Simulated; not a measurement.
# CH4AlNSn: results and run times by method

CH4AlNSn has 8 atoms, and is taken here as neutral and with spin multiplicity 1. A run at the CCSD(T)/def2-SVP level (92 basis functions) finished in 28 s, on 1 thread of an AMD EPYC (Zen 3). Every run below took under a minute.

Neighbour distances include: Al–Sn 2.67 Å, Sn–C 2.20 Å, Al–N 1.88 Å, Al–C 2.15 Å. Single points, computed with an electronic-structure code. Settings: core potential. Each one ran with 1 thread of an AMD EPYC (Zen 3).
- PBE0 (def2-TZVPD, 209 functions; also forces): 31 s; energy −551.79308 hartree, HOMO–LUMO gap 3.67 eV, dipole 1.65 D
- MP2 (def2-TZVPP, 210 functions; 11 frozen orbitals): 25 s; energy −550.69141 hartree, correlation energy −0.77830 hartree
- CCSD(T) (def2-SVP, 92 functions; 11 frozen orbitals): 28 s; energy −550.24150 hartree, correlation energy −0.53384 hartree

No ratio to PBE0/def2-TZVPD is drawn for MP2/def2-TZVPP or CCSD(T)/def2-SVP, since the runs differ in settings.

The CCSD(T)/def2-SVP run was launched with `dft run input.yaml --threads 1 --pin off --max-ram 2610MiB --events-out events.jsonl --progress --plain --runs-dir runs`.

Each time is the wall time of a single run on a shared host, where other jobs can slow it. The times of the program are those of a development build of December 2026. Unless noted, its times include a search for a lower state from other starts. Results belong to these settings; their convergence is not shown here.
